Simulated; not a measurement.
# How long does CCSD(T) take for C4H11BiO?

C4H11BiO has 17 atoms, and is taken here as neutral and with spin multiplicity 1. A run at the CCSD(T)/def2-SVP level (151 basis functions) needed 43 s, on 4 threads of an Intel Xeon Platinum 8259CL (Cascade Lake), building on an earlier run. Every run below took under a minute.

Neighbour distances include: Bi–O 2.16 Å, C–O 1.43 Å, C–C 1.54 Å, Bi–H 1.82 to 1.83 Å. Single points, computed with an electronic-structure code. Settings: no search from other starts; core potential; started from an earlier run. Each one ran with 4 threads of an Intel Xeon Platinum 8259CL (Cascade Lake).

| Method | Basis | Energy (hartree) | Correlation energy (hartree) | HOMO–LUMO gap (eV) | Dipole (D) | Wall time | Notes |
| --- | --- | --- | --- | --- | --- | --- | --- |
| PBE-D4 | def2-TZVP (271 functions) | −448.71419 | – | 3.63 | 2.29 | 8.0 s | also forces |
| r²SCAN-D4 | def2-TZVP (271 functions) | −448.94505 | – | 4.17 | – | 5.5 s |  |
| B3LYP-D4 | def2-TZVP (271 functions) | −449.08713 | – | 5.41 | – | 6.0 s |  |
| CAM-B3LYP-D4 | def2-TZVP (271 functions) | −448.84169 | – | 8.10 | – | 7.5 s |  |
| PBE0-D4 | def2-TZVP (271 functions) | −448.70966 | – | 5.88 | – | 6.0 s |  |
| MP2 | def2-TZVP (271 functions) | −447.71498 | −1.36920 | – | – | 7.5 s | 9 frozen orbitals |
| CCSD(T) | def2-SVP (151 functions) | −447.07960 | −1.00485 | – | – | 43 s | 9 frozen orbitals |

No ratio to PBE-D4/def2-TZVP is drawn for the higher levels, since the runs differ in settings.

The CCSD(T)/def2-SVP run was launched with `dft run in.yaml --threads 4 --pin off --events-out ev --progress --plain --max-ram 4787MiB`.

Each time is the wall time of a single run on a host shared with other jobs, which makes it rough. The program was a development build of December 2026, and later builds may differ in speed. Results belong to these settings; their convergence is not shown here.
